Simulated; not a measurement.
# What PBE and r²SCAN cost for TiPb3O8

The system is a crystal of composition TiPb3O8. A relaxation of cell and atoms at the r²SCAN+U level (12 atoms, 8×6×8 k mesh) finished in 5.0 min, on 2 threads of an Intel Xeon 6975P-C (Granite Rapids).

Starting cell: 12 atoms, space group C222, edges of 5.825, 5.825 and 5.995 Å, angles of 90°, 119.1° and 90°, 14.82 Å³ per atom. Relaxation of cell and atoms, run with an electronic-structure code. Settings: plane waves to 500 eV with PAW; an 8×6×8 k mesh; no spin polarisation. r²SCAN+U (U = 4 eV on Ti) took 5.0 min on 2 threads of an Intel Xeon 6975P-C (Granite Rapids). Result: relaxed volume 14.86 Å³/atom, gap 1.06 eV.

Starting cell: 12 atoms, space group C222, edges of 5.908, 5.908 and 6.083 Å, angles of 90°, 119.1° and 90°, 15.47 Å³ per atom. Relaxation of cell and atoms, computed with an electronic-structure code. Settings: plane waves to 420 eV with PAW; an 8×6×8 k mesh; no spin polarisation. PBE+U (U = 4 eV on Ti) took 2.4 min on 2 threads of an AMD EPYC 9R45 (Zen 5). Result: relaxed volume 15.50 Å³/atom, gap 0.42 eV.

The r²SCAN+U run was launched with `dft run input.yaml --threads 2 --pin off --max-ram 5120MiB --backend cpu --events-out ev --progress --plain --runs-dir out`.

Times are wall-clock times, each measured once on a shared host, where other jobs can slow it. The program was a development build of December 2026, and later builds may differ in speed. Gaps are read on the k mesh, which can miss the band edges. The results hold for the settings shown, and need not be converged.
